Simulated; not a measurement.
# The cost of calculations on BSiNH5F

BSiNH5F (SMILES BN[SiH2]F) has 9 atoms, and is taken here as neutral and with spin multiplicity 3, which need not be its ground state. A run at the LC-ωPBE/6-31G* level (70 basis functions) finished in 5.5 s, on 2 threads of an Arm Neoverse V2.

Neighbour distances include: Si–F 1.60 Å, Si–N 1.73 Å, B–N 1.40 Å, Si–H 1.48 Å. Single points, computed with an electronic-structure code. Settings: unrestricted. Each one ran with 2 threads of an Arm Neoverse V2.

| Method | Basis | Energy (hartree) | Dipole (D) | Wall time | Notes |
| --- | --- | --- | --- | --- | --- |
| wPBEh | cc-pVDZ (85 functions) | −471.52852 | 2.55 | 3.8 s | no search from other starts; density fitting; also forces |
| LC-ωPBE | 6-31G* (70 functions) | −471.58661 | – | 5.5 s |  |

No ratio is drawn from the two times, since the runs differ in settings.

The LC-ωPBE/6-31G* run was launched with `dft run in.yaml --threads 2 --pin off --events-out ev --progress --plain --max-ram 4352MiB`.

Times are wall-clock times, each measured once on a host shared with other jobs, which makes it rough. The program was a development build of December 2026, and later builds may differ in speed. Unless noted, its times include a search for a lower state from other starts. Results belong to these settings; their convergence is not shown here.
